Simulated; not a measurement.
# The cost of calculations on C4H6O

C4H6O (SMILES OC1=CCC1) has 11 atoms, and is taken here as neutral and with spin multiplicity 1. A run at the CCSD(T)/def2-TZVPP level (239 basis functions) took 89 s, on 4 threads of an Arm Neoverse V2. Every run below took under five minutes.

Neighbour distances: C–O 1.34 Å, C–C 1.34 to 1.56 Å, O–H 0.96 Å, C–H 1.08 to 1.09 Å. Single points, run with an electronic-structure code. Each one ran with 4 threads of an Arm Neoverse V2.

| Method | Basis | Energy (hartree) | Correlation energy (hartree) | HOMO–LUMO gap (eV) | Dipole (D) | Wall time | Notes |
| --- | --- | --- | --- | --- | --- | --- | --- |
| LDA | def2-TZVPP (239 functions) | −229.30547 | – | 5.19 | – | 0.90 s |  |
| revPBE-D4 | def2-TZVPP (239 functions) | −231.25343 | – | 5.16 | – | 1.5 s |  |
| B97M-V | def2-TZVPP (239 functions) | −231.27648 | – | 5.69 | – | 6.5 s |  |
| r²SCAN-D4 | def2-TZVPP (239 functions) | −231.16133 | – | 5.74 | 1.82 | 3.3 s | also forces |
| HSE06-D4 | def2-TZVPP (239 functions) | −231.01872 | – | 6.44 | – | 1.9 s |  |
| PBE0-D4 | def2-TZVPP (239 functions) | −231.03175 | – | 7.21 | – | 1.8 s |  |
| ωB97X-V | def2-TZVPP (239 functions) | −231.22356 | – | 11.40 | – | 4.9 s |  |
| PBE-QIDH | def2-TZVPP (239 functions) | −230.98875 | – | – | – | 3.6 s | 5 frozen orbitals |
| MP2 | def2-QZVPP (465 functions) | −230.81958 | −0.95223 | – | – | 16 s | 5 frozen orbitals |
| RPA@PBE | def2-TZVPP (239 functions) | −231.23370 | −1.42639 | – | – | 4.3 s | 5 frozen orbitals |
| CCSD(T) | def2-TZVPP (239 functions) | −230.81831 | −0.96143 | – | – | 89 s | 5 frozen orbitals |

On like hardware and at like settings, PBE-QIDH/def2-TZVPP took about 2.4 times as long as revPBE-D4/def2-TZVPP, RPA@PBE/def2-TZVPP about 2.8 times and CCSD(T)/def2-TZVPP about 59 times. No ratio to revPBE-D4/def2-TZVPP is drawn for r²SCAN-D4/def2-TZVPP or MP2/def2-QZVPP, since the runs differ in settings.

Neighbour distances at the start: C–O 1.35 Å, C–C 1.36 to 1.57 Å, O–H 0.97 Å, C–H 1.10 to 1.11 Å. Geometry optimisations, run with an electronic-structure code.

| Method | Basis | Energy (hartree) | Dipole (D) | Wall time | Hardware |
| --- | --- | --- | --- | --- | --- |
| PBE-D4 | def2-SVP (100 functions) | −230.75435 | 1.90 | 17 s | 1 thread, Arm Neoverse V2 |
| r²SCAN-D4 | def2-SVP (100 functions) | −230.89554 | 1.96 | 28 s | 1 thread, Arm Neoverse V2 |
| PBE0-D4 | def2-TZVP (191 functions) | −231.02853 | 1.84 | 14 s | 4 threads, Arm Neoverse V2 |

No ratio to PBE-D4/def2-SVP is drawn for r²SCAN-D4/def2-SVP or PBE0-D4/def2-TZVP, because of different hardware or settings or possibly different numbers of steps.

The CCSD(T)/def2-TZVPP run was launched with `dft run in.yaml --threads 4 --pin off --events-out ev --progress --plain --max-ram 10444MiB`.

Each time is the wall time of a single run on a host shared with other jobs, which makes it rough. The program was a development build of December 2026, and later builds may differ in speed. Unless noted, its times include a search for a lower state from other starts. Results belong to these settings; their convergence is not shown here.
